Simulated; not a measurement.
# Timings for KPbI3: PBE, HSE06 and more

The system is a crystal of composition KPbI3. A run at the HSE06 level (5 atoms, 2×2×2 k mesh) took 96 s, on 4 threads of an Intel Xeon at 2.5 GHz (Skylake/Cascade Lake). Every run below took under five minutes.

Cell: 5 atoms, space group Pm-3m, edges of 6.328 Å, angles of 90°, 50.67 Å³ per atom. Single points with forces, stress and bands on a path, computed with an electronic-structure code. Settings: no spin polarisation. Each one ran with 4 threads of an Intel Xeon at 2.5 GHz (Skylake/Cascade Lake).

| Method | Basis | k mesh | Gap (eV) | Pressure (GPa) | Wall time | Notes |
| --- | --- | --- | --- | --- | --- | --- |
| PBE | PAW, 420 eV | 4×4×4 | 1.39 | 0.4 | 6.9 s |  |
| r²SCAN | PAW, 500 eV | 4×4×4 | 1.70 | 0.0 | 12 s |  |
| HSE06 | PAW, 420 eV | 2×2×2 | 1.95 | 1.1 | 96 s | also fields on a grid |

No ratio to PBE is drawn for r²SCAN or HSE06, since the runs differ in settings.

The HSE06 run was launched with `dft run input.yaml --threads 4 --pin off --max-ram 4608MiB --backend cpu --events-out ev --progress --plain --runs-dir out`.

Times are wall-clock times, each measured once on a shared host, where other jobs can slow it. The times of the program are those of a development build of December 2026. Gaps are read on the k mesh, which can miss the band edges. The results hold for the settings shown, and need not be converged.
